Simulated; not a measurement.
InSnH4O2Cl: results and run times by method

InSnH4O2Cl has 9 atoms, and is taken here as neutral and with spin multiplicity 3, which need not be its ground state. A run at the PBE0/def2-SVPD level (169 basis functions) needed 12 s, on 2 threads of an Intel Xeon 6975P-C (Granite Rapids). Every run below took under a minute.

Neighbour distances include: In–Sn 3.39 Å, Sn–Cl 2.44 Å, Sn–O 2.18 Å, In–O 2.20 Å. Single point, computed with an electronic-structure code. Settings: def2-SVPD (169 functions); unrestricted; core potential. PBE0 took 12 s on 2 threads of an Intel Xeon 6975P-C (Granite Rapids). Result: energy −1016.91920 hartree.

Another geometry was used too. Neighbour distances include: In–Sn 3.48 Å, Sn–Cl 2.33 Å, Sn–O 2.35 to 2.36 Å, In–O 2.17 to 2.18 Å. Single point, run with an electronic-structure code. Settings: def2-SVP (118 functions); unrestricted; no search from other starts; core potential. r²SCAN-D4 took 4.5 s on 2 threads of an Intel Xeon 6975P-C (Granite Rapids). Result: energy −1017.25051 hartree.

The PBE0/def2-SVPD run was launched with:
    dft run input.yaml --threads 2 --pin off --max-ram 4350MiB --events-out events.jsonl --progress --plain --runs-dir runs

Each time is the wall time of a single run on a shared host, where other jobs can slow it. The times of the program are those of a development build of December 2026. Unless noted, its times include a search for a lower state from other starts. The results hold for the settings shown, and need not be converged.
